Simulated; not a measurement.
Se2S: results and run times by method

Se2S has 3 atoms, and is taken here with a charge of +1 and with spin multiplicity 2. A run at the CCSD(T)/def2-TZVPP level (138 basis functions) took 29 s, on 4 threads of an Arm Neoverse V1, building on an earlier run. Every run below took under a minute.

Neighbour distances: Se–Se 2.27 Å, Se–S 2.15 to 2.28 Å. Single points, computed with an electronic-structure code. Settings: unrestricted; no search from other starts; started from an earlier run. Each one ran with 4 threads of an Arm Neoverse V1.

Method     Basis                       Energy (hartree)  Correlation energy (hartree)  Wall time  Notes
PBE-D4     def2-TZVP (133 functions)   −5200.13494       –                             2.0 s
r²SCAN-D4  def2-TZVP (133 functions)   −5200.95572       –                             6.0 s
HF         def2-TZVP (133 functions)   −5196.93051       –                             2.5 s
LC-ωPBE    def2-TZVP (133 functions)   −5200.20416       –                             6.5 s
ωB97M-V    def2-TZVP (133 functions)   −5200.71257       –                             15 s
ωB97X-V    def2-TZVP (133 functions)   −5200.48508       –                             12 s
B2PLYP     def2-TZVP (133 functions)   −5200.12052       –                             6.0 s      23 frozen orbitals
MP2        def2-TZVP (133 functions)   −5197.60395       −0.67344                      2.8 s      23 frozen orbitals
RPA@PBE    def2-TZVP (133 functions)   −5197.91262       −1.04141                      3.1 s      23 frozen orbitals
CCSD(T)    def2-TZVPP (138 functions)  −5197.65764       −0.72706                      29 s       23 frozen orbitals

No ratio to PBE-D4/def2-TZVP is drawn for the higher levels, because of different settings or a start from an earlier run.

The CCSD(T)/def2-TZVPP run was launched with:
    dft run in.yaml --threads 4 --pin off --events-out ev --progress --plain --max-ram 3916MiB

Times are wall-clock times, each measured once on a host shared with other jobs, which makes it rough. The times of the program are those of a development build of December 2026. Results belong to these settings; their convergence is not shown here.
